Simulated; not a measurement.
# How long does r²SCAN take for Bi2O3?

The system is a crystal of composition Bi2O3. A run at the r²SCAN level (20 atoms, 2×5×4 k mesh) needed 78 s, on 1 thread of an Intel Xeon 6975P-C (Granite Rapids).

Cell: 20 atoms, space group Pbcn, edges of 12.045, 5.204 and 5.523 Å, angles of 90°, 17.31 Å³ per atom. Single points with forces, stress, populations and field gradients, computed with an electronic-structure code. Settings: a 2×5×4 k mesh; no spin polarisation. Hardware for each run: 1 thread of an Intel Xeon 6975P-C (Granite Rapids).
- PBE (plane waves to 420 eV with PAW): 33 s; gap 2.07 eV, pressure 3.8 GPa, largest force 0.236 eV/Å
- r²SCAN (plane waves to 500 eV with PAW; also fields on a grid): 78 s; gap 2.42 eV, pressure −0.4 GPa, largest force 0.200 eV/Å

No ratio is drawn from the two times, since the runs differ in settings.

The r²SCAN run was launched with `dft run input.yaml --threads 1 --pin off --max-ram 2560MiB --backend cpu --events-out ev --progress --plain --runs-dir out`.

Times are wall-clock times, each measured once on a host shared with other jobs, which makes it rough. The times of the program are those of a development build of December 2026. Gaps are read on the k mesh, which can miss the band edges. Results belong to these settings; their convergence is not shown here.
